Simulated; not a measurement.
# MgTe2 at 4 levels of theory: results, times and hardware

The system is a crystal of composition MgTe2. A run at the PBE0 level (12 atoms, 4×4×4 k mesh) finished in 3.0 min, on 4 threads of an Intel Xeon Platinum 8488C (Sapphire Rapids).

Starting cell: 12 atoms, space group Pa-3, edges of 7.025 Å, angles of 90°, 28.89 Å³ per atom. Relaxations of cell and atoms, run with an electronic-structure code. Settings: a 4×4×4 k mesh; no spin polarisation. Each one ran with 4 threads of an Intel Xeon Platinum 8488C (Sapphire Rapids).
- PBE (plane waves to 420 eV with PAW (an earlier set)): 45 s; relaxed volume 29.94 Å³/atom, gap 1.12 eV
- PBEsol (plane waves to 420 eV with PAW (an earlier set)): 42 s; relaxed volume 28.58 Å³/atom, gap 1.00 eV
- r²SCAN (plane waves to 500 eV with PAW (an earlier set)): 85 s; relaxed volume 29.67 Å³/atom, gap 1.41 eV

No ratio to PBE is drawn for r²SCAN, since the runs differ in settings.

Another cell: 12 atoms, space group Pa-3, edges of 7.087 Å, angles of 90°, 29.67 Å³ per atom. Single point with forces, stress, DOS, Bader charges, populations and fields on a grid, run with an electronic-structure code. Settings: plane waves to 420 eV with PAW (an earlier set); a 4×4×4 k mesh; no spin polarisation. PBE0 took 3.0 min on 4 threads of an Intel Xeon Platinum 8488C (Sapphire Rapids). Result: gap 2.54 eV, pressure −0.7 GPa, largest force 0.163 eV/Å.

The PBE0 run was launched with `dft run input.yaml --threads 4 --pin off --max-ram 10240MiB --backend cpu --events-out ev --progress --plain --runs-dir out`.

Times are wall-clock times, each measured once on a host shared with other jobs, which makes it rough. The program was a development build of December 2026, and later builds may differ in speed. Gaps are read on the k mesh, which can miss the band edges. The results hold for the settings shown, and need not be converged.
